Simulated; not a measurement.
# What PBE and PBE-QIDH cost for AlNH2Cl2

AlNH2Cl2 has 6 atoms, and is taken here as neutral and with spin multiplicity 3, which need not be its ground state. A run at the PBE-QIDH/def2-SVP level (78 basis functions) finished in 6.5 s, on 4 threads of an Arm Neoverse V2. Every run below took under ten seconds.

Neighbour distances: Al–Cl 2.09 Å, Al–N 1.75 Å, N–H 1.01 Å. Single points, run with an electronic-structure code. Settings: unrestricted. Hardware for each run: 4 threads of an Arm Neoverse V2.
- PBE-D4 (def2-TZVP, 154 functions; no search from other starts; started from an earlier run): 4.6 s; energy −1218.26040 hartree
- r²SCAN-D4 (def2-TZVP, 154 functions; no search from other starts; started from an earlier run): 6.0 s; energy −1218.71790 hartree
- PBE0-D4 (def2-TZVP, 154 functions; no search from other starts): 3.4 s; energy −1218.35263 hartree
- PBE-QIDH (def2-SVP, 78 functions; 16 frozen orbitals; also forces): 6.5 s; energy −1217.54636 hartree

No ratio to PBE-D4/def2-TZVP is drawn for r²SCAN-D4/def2-TZVP, PBE0-D4/def2-TZVP or PBE-QIDH/def2-SVP, because of different settings or a start from an earlier run.

The PBE-QIDH/def2-SVP run was launched with `dft run in.yaml --threads 4 --pin off --events-out ev --progress --plain --max-ram 3916MiB`.

Each time is the wall time of a single run on a host shared with other jobs, which makes it rough. The program was a development build of December 2026, and later builds may differ in speed. Unless noted, its times include a search for a lower state from other starts. The results hold for the settings shown, and need not be converged.
